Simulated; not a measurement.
Timings for Ru6C2: LDA and r²SCAN

The system is a slab of composition Ru6C2. A run at the r²SCAN level (8 atoms, 24×24×1 k mesh) needed 8.6 s, on 8 threads of an Intel Xeon Platinum 8488C (Sapphire Rapids). Every run below took under ten seconds.

Cell: 8 atoms, edges of 2.706, 2.706 and 26.905 Å, angles of 90°, 90° and 120°. Single points, computed with an electronic-structure code. Settings: a 24×24×1 k mesh; no spin polarisation. Each run used 8 threads of an Intel Xeon Platinum 8488C (Sapphire Rapids).

Method  Basis        Gap (eV)  Wall time
LDA     PAW, 420 eV  none      6.0 s
r²SCAN  PAW, 500 eV  none      8.6 s

No cost ratio is given, since the runs differ in settings.

The r²SCAN run was launched with:
    dft run input.yaml --threads 8 --pin off --max-ram 23552MiB --backend cpu --events-out ev --progress --plain --runs-dir out

Times are wall-clock times, each measured once on a host shared with other jobs, which makes it rough. The program was a development build of December 2026, and later builds may differ in speed. The results hold for the settings shown, and need not be converged.
